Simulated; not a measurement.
# What PBE and HSE06 cost for NaGaO2

The system is a crystal of composition NaGaO2. A run at the HSE06 level (4 atoms, 6×6×6 k mesh) finished in 65 s, on 4 threads of an Arm Neoverse V2.

Cell: 4 atoms, space group R3m, edges of 6.154 Å, angles of 30.9°, 13.61 Å³ per atom. Single points with forces, stress and bands on a path, run with an electronic-structure code. Settings: no spin polarisation. Each one ran with 4 threads of an Arm Neoverse V2.

| Method | Basis | k mesh | Gap (eV) | Pressure (GPa) | Largest force (eV/Å) | Wall time | Notes |
| --- | --- | --- | --- | --- | --- | --- | --- |
| PBE | PAW, 420 eV | 10×10×10 | 0.12 | 1.9 | 0.459 | 3.5 s |  |
| r²SCAN | PAW, 500 eV | 10×10×10 | 0.50 | −2.8 | 0.002 | 10 s | also fields on a grid |
| HSE06 | PAW, 420 eV | 6×6×6 | 1.50 | −2.6 | 0.080 | 65 s |  |

No ratio to PBE is drawn for r²SCAN or HSE06, since the runs differ in settings.

The HSE06 run was launched with `dft run input.yaml --threads 4 --pin off --max-ram 3686MiB --backend cpu --events-out ev --progress --plain --runs-dir out`.

Each time is the wall time of a single run on a host shared with other jobs, which makes it rough. The times of the program are those of a development build of December 2026. Gaps are read on the k mesh, which can miss the band edges. The results hold for the settings shown, and need not be converged.
